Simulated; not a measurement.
# Timings for Ca32CF63: PBEsol and HSE06

The system is a supercell of composition Ca32CF63 with a charge of +1 per cell. A run at the HSE06 level (96 atoms, 1×1×1 shifted k mesh) finished in 45 s, on one NVIDIA GB200 GPU and 8 threads of an Arm Neoverse V2. Every run below took under a minute.

Cell: 96 atoms, edges of 10.843 Å, angles of 90°, 13.28 Å³ per atom. Single point with forces, populations and analysis of states, run with an electronic-structure code. Settings: plane waves to 420 eV with PAW; a 1×1×1 shifted k mesh; no spin polarisation; symmetry off. HSE06 took 45 s on one NVIDIA GB200 GPU and 8 threads of an Arm Neoverse V2. Result: gap 1.99 eV, largest force 0.220 eV/Å.

Starting cell: 96 atoms, edges of 10.843 Å, angles of 90°, 13.28 Å³ per atom. Its atoms' positions may differ from those above. Relaxation of the atoms, run with an electronic-structure code. Further output: populations. Settings: plane waves to 420 eV with PAW; a 1×1×1 shifted k mesh; no spin polarisation; symmetry off. PBEsol took 15 s on one NVIDIA GB200 GPU and 8 threads of an Arm Neoverse V2. Result: gap 0.02 eV.

The HSE06 run was launched with `dft run in.yaml --threads 8 --pin off --max-ram 118750MiB --runs-dir r --events-out ev --progress --plain --backend cuda --devices 0, --max-vram 170GiB`.

Times are wall-clock times, each measured once on a shared host, where other jobs can slow it. Other jobs may have used the GPU too. The times of the program are those of a development build of December 2026. Gaps lie between the cell's highest filled and lowest empty level on the k mesh. The results hold for the settings shown, and need not be converged.
